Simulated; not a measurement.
# Timings for PrRuAsO: PBE, r²SCAN and more

The system is a crystal of composition PrRuAsO. A run at the r²SCAN level (8 atoms, 4×4×2 k mesh) needed 20 s, on 4 threads of an Intel Xeon Platinum 8488C (Sapphire Rapids). Every run below took under a minute.

Cell: 8 atoms, space group P4/nmm, edges of 4.057, 4.057 and 8.750 Å, angles of 90°, 18.00 Å³ per atom. Single points with forces and stress, computed with an electronic-structure code. Settings: a 4×4×2 k mesh. Hardware for each run: 4 threads of an Intel Xeon Platinum 8488C (Sapphire Rapids).

| Method | Basis | Gap (eV) | Pressure (GPa) | Largest force (eV/Å) | Net moment (μB) | Wall time | Notes |
| --- | --- | --- | --- | --- | --- | --- | --- |
| PBE+U | PAW, 420 eV | none | 0.0 | 0.403 | – | 5.9 s | U = 6 eV on Pr; no spin polarisation |
| PBEsol+U | PAW, 420 eV | none | −5.3 | – | 4.05 | 11 s | U = 6 eV on Pr; spin-polarised; also populations |
| r²SCAN | PAW, 500 eV | none | −3.9 | – | 4.12 | 20 s | spin-polarised; also populations |

No ratio to PBE+U is drawn for r²SCAN, since the runs differ in settings.

The r²SCAN run was launched with `dft run input.yaml --threads 4 --pin off --max-ram 10240MiB --backend cpu --events-out ev --progress --plain --runs-dir out`.

Times are wall-clock times, each measured once on a host shared with other jobs, which makes it rough. The program was a development build of December 2026, and later builds may differ in speed. Some runs may not have reached the lowest state. The results hold for the settings shown, and need not be converged.
